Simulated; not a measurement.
# How long does RPA@HF take for C9H9N?

C9H9N has 19 atoms, and is taken here with a charge of −1 and with spin multiplicity 2. A run at the RPA@HF/def2-mTZVP level (217 basis functions) took 44 s, on 2 threads of an AMD EPYC 7R13 (Zen 3). Every run below took under a minute.

Neighbour distances: C–N 1.15 Å, C–C 1.39 to 1.49 Å, C–H 1.08 to 1.09 Å. Single points, run with an electronic-structure code. Each one ran with 2 threads of an AMD EPYC 7R13 (Zen 3).

| Method | Basis | Energy (hartree) | Correlation energy (hartree) | Wall time | Notes |
| --- | --- | --- | --- | --- | --- |
| BHLYP-D4 | 6-31G (108 functions) | −402.90702 | – | 9.0 s | unrestricted; scalar-relativistic; also forces |
| RPA@HF | def2-mTZVP (217 functions) | −402.06849 | −1.50514 | 44 s | 10 frozen orbitals; restricted open-shell |

No ratio is drawn from the two times, since the runs differ in settings.

The RPA@HF/def2-mTZVP run was launched with `dft run in.yaml --threads 2 --pin off --events-out ev --progress --plain --max-ram 32768MiB --backend cpu`.

Each time is the wall time of a single run on a host shared with other jobs, which makes it rough. The program was a development build of December 2026, and later builds may differ in speed. Unless noted, its times include a search for a lower state from other starts. The results hold for the settings shown, and need not be converged.
